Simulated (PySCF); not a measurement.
# Timings for C4HF4PS: CAM-B3LYP and PBE0

C4HF4PS (SMILES Fc1scpc1C(F)(F)F) has 11 atoms, and is taken here as neutral and with spin multiplicity 1. An NMR calculation at the PBE0/pcSseg-1 level (189 basis functions) needed 28 s in PySCF, on 1 thread of an Arm Neoverse V1. Every run below took under a minute.

Neighbour distances include: C–S 1.71 to 1.72 Å, C–P 1.71 to 1.78 Å, C–F 1.32 to 1.34 Å, C–C 1.37 to 1.50 Å. NMR calculations, computed with PySCF 2.14.0 (with in-house routines). Settings: pcSseg-1 (189 functions); density fitting. Hardware for each run: 1 thread of an Arm Neoverse V1.
- CAM-B3LYP: 37 s; mean C shielding 26.5 ppm, mean H shielding 23.32 ppm, HOMO–LUMO gap 7.80 eV
- PBE0 (continuum solvent, dimethylsulfoxide): 28 s; mean C shielding 32.8 ppm, mean H shielding 22.68 ppm, HOMO–LUMO gap 5.57 eV

No cost ratio is given, since the runs differ in settings.

Each time is the wall time of a single run on a shared host, where other jobs can slow it. Results belong to these settings; their convergence is not shown here.
